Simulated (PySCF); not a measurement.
# C10H14O2S at 2 levels of theory: results, times and hardware

C10H14O2S (SMILES CC(C)(C)S(=O)(=O)c1ccccc1) has 27 atoms, and is taken here as neutral and with spin multiplicity 1. An NMR calculation at the PBE0/pcSseg-1 level (298 basis functions) took 53 s in PySCF, on 2 threads of an Intel Xeon 6975P-C (Granite Rapids). Every run below took under a minute.

Neighbour distances: S–O 1.47 Å, C–S 1.79 to 1.84 Å, C–C 1.39 to 1.53 Å, C–H 1.09 to 1.10 Å. NMR calculations, computed with PySCF 2.14.0 (with in-house routines). Settings: pcSseg-1 (298 functions); density fitting. Each run used 2 threads of an Intel Xeon 6975P-C (Granite Rapids).
- PBE0 (also field gradients): 53 s; mean C shielding 88.6 ppm, mean H shielding 27.71 ppm, HOMO–LUMO gap 6.57 eV
- WP04: 43 s; mean C shielding 75.8 ppm, mean H shielding 28.09 ppm, HOMO–LUMO gap 5.65 eV

No ratio is drawn from the two times, since the runs differ in settings.

Times are wall-clock times, each measured once on a host shared with other jobs, which makes it rough. Results belong to these settings; their convergence is not shown here.
